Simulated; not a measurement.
# What r²SCAN and CCSD(T) cost for CH4AlGaSn

CH4AlGaSn has 8 atoms, and is taken here as neutral and with spin multiplicity 1. A run at the CCSD(T)/def2-SVP level (110 basis functions) took 20 s, on 2 threads of an Arm Neoverse V1. Every run below took under a minute.

Neighbour distances include: Ga–Sn 3.24 Å, Al–Sn 2.80 Å, Sn–C 2.29 Å, Ga–Al 2.64 Å. Single points, run with an electronic-structure code. Settings: core potential. Hardware for each run: 2 threads of an Arm Neoverse V1.
- MP2 (def2-TZVPP, 227 functions; 19 frozen orbitals): 13 s; energy −2419.47644 hartree, correlation energy −0.78398 hartree
- CCSD(T) (def2-SVP, 110 functions; 19 frozen orbitals): 20 s; energy −2418.87157 hartree, correlation energy −0.56511 hartree

No ratio is drawn from the two times, since the runs differ in settings.

Another geometry was used too. Neighbour distances include: Ga–Sn 3.18 Å, Al–Sn 2.69 Å, Sn–C 2.21 Å, Ga–Al 2.94 Å. Single point, run with an electronic-structure code. Settings: def2-SVP (110 functions); no search from other starts; core potential. r²SCAN-D4 took 2.7 s on 2 threads of an Arm Neoverse V1. Result: energy −2421.70576 hartree.

The CCSD(T)/def2-SVP run was launched with `dft run input.yaml --threads 2 --pin off --max-ram 4350MiB --events-out events.jsonl --progress --plain --runs-dir runs`.

Each time is the wall time of a single run on a host shared with other jobs, which makes it rough. The program was a development build of December 2026, and later builds may differ in speed. Unless noted, its times include a search for a lower state from other starts. Results belong to these settings; their convergence is not shown here.
